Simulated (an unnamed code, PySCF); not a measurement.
# The cost of calculations on C5H7BCl2

C5H7BCl2 (SMILES CC=C=CCB(Cl)Cl) has 15 atoms, and is taken here as neutral and with spin multiplicity 1. An NMR calculation at the PBE0/pcSseg-1 level (185 basis functions) needed 20 s in PySCF, on 1 thread of an Arm Neoverse V2.

Neighbour distances: B–Cl 1.75 Å, C–C 1.31 to 1.51 Å, B–C 1.57 Å, C–H 1.10 Å. NMR calculations, run with PySCF 2.14.0 (with in-house routines). Settings: pcSseg-1 (185 functions); density fitting. Hardware for each run: 1 thread of an Arm Neoverse V2.

| Method | Mean C shielding (ppm) | Mean H shielding (ppm) | HOMO–LUMO gap (eV) | Wall time |
| --- | --- | --- | --- | --- |
| B97-D | 90.7 | 28.52 | 4.15 | 29 s |
| PBE0 | 93.2 | 28.39 | 6.10 | 20 s |

On like hardware and at like settings, PBE0 took about 0.69 times as long as B97-D. A ratio under one can come from fewer iterations or a quieter host.

Another geometry was used too. Neighbour distances: B–Cl 1.72 Å, C–C 1.30 to 1.52 Å, B–C 1.59 Å, C–H 1.08 to 1.09 Å. Single point, computed with the unnamed code. Settings: def2-SVP (155 functions); no search from other starts. r²SCAN-D4 result: energy −1139.38907 hartree.

The r²SCAN-D4/def2-SVP run was launched with `dft run input.yaml --threads 4 --pin off --max-ram 7830MiB --events-out events.jsonl --progress --plain --runs-dir runs`.

Times are wall-clock times, each measured once on a shared host, where other jobs can slow it. The results hold for the settings shown, and need not be converged.
